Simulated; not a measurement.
# What HF and r²SCAN cost for CH2BLiMg

CH2BLiMg has 6 atoms, and is taken here as neutral and with spin multiplicity 1. A run at the r²SCAN-D4/def2-SVP level (65 basis functions) needed 4.2 s, on 1 thread of an Intel Xeon at 2.5 GHz (Skylake/Cascade Lake). Every run below took under ten seconds.

Neighbour distances include: Mg–C 2.60 Å, Li–Mg 2.51 Å, B–C 1.34 Å, Li–C 2.11 Å. Single points, computed with an electronic-structure code. Hardware for each run: 1 thread of an Intel Xeon at 2.5 GHz (Skylake/Cascade Lake).
- r²SCAN-D4 (def2-SVP, 65 functions; no search from other starts): 4.2 s; energy −271.48286 hartree
- HF (STO-3G, 26 functions): 0.43 s; energy −267.29186 hartree

No cost ratio is given, since the runs differ in settings.

The r²SCAN-D4/def2-SVP run was launched with `dft run input.yaml --threads 1 --pin off --max-ram 2610MiB --events-out events.jsonl --progress --plain --runs-dir runs`.

Times are wall-clock times, each measured once on a shared host, where other jobs can slow it. The program was a development build of December 2026, and later builds may differ in speed. Unless noted, its times include a search for a lower state from other starts. Results belong to these settings; their convergence is not shown here.
